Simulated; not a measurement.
# Te2Se at 8 levels of theory: results, times and hardware

Te2Se has 3 atoms, and is taken here as neutral and with spin multiplicity 5, which need not be its ground state. A run at the RPA@PBE/def2-TZVP level (148 basis functions) needed 4.9 s, on 4 threads of an Arm Neoverse V2, building on an earlier run. Every run below took under a minute.

Neighbour distances: Te–Te 2.63 Å, Te–Se 3.07 Å. Single points, computed with an electronic-structure code. Settings: def2-TZVP (148 functions); unrestricted; no search from other starts; core potential; started from an earlier run. Each run used 4 threads of an Arm Neoverse V2.

| Method | Energy (hartree) | Correlation energy (hartree) | Wall time | Notes |
| --- | --- | --- | --- | --- |
| PBE-D4 | −2937.22925 | – | 2.1 s |  |
| B97M-V | −2937.12469 | – | 9.5 s |  |
| r²SCAN-D4 | −2937.79187 | – | 6.0 s |  |
| HSE06-D4 | −2937.33239 | – | 4.3 s |  |
| PBE0-D4 | −2937.33140 | – | 4.4 s |  |
| ωB97M-V | −2937.38693 | – | 16 s |  |
| MP2 | −2934.99066 | −1.13492 | 7.5 s | 17 frozen orbitals |
| RPA@PBE | −2935.30396 | −1.49885 | 4.9 s | 17 frozen orbitals |

No ratio to PBE-D4 is drawn for the higher levels, because of a start from an earlier run.

The RPA@PBE run was launched with `dft run in.yaml --threads 4 --pin off --events-out ev --progress --plain --max-ram 3916MiB`.

Times are wall-clock times, each measured once on a host shared with other jobs, which makes it rough. The program was a development build of December 2026, and later builds may differ in speed. The results hold for the settings shown, and need not be converged.
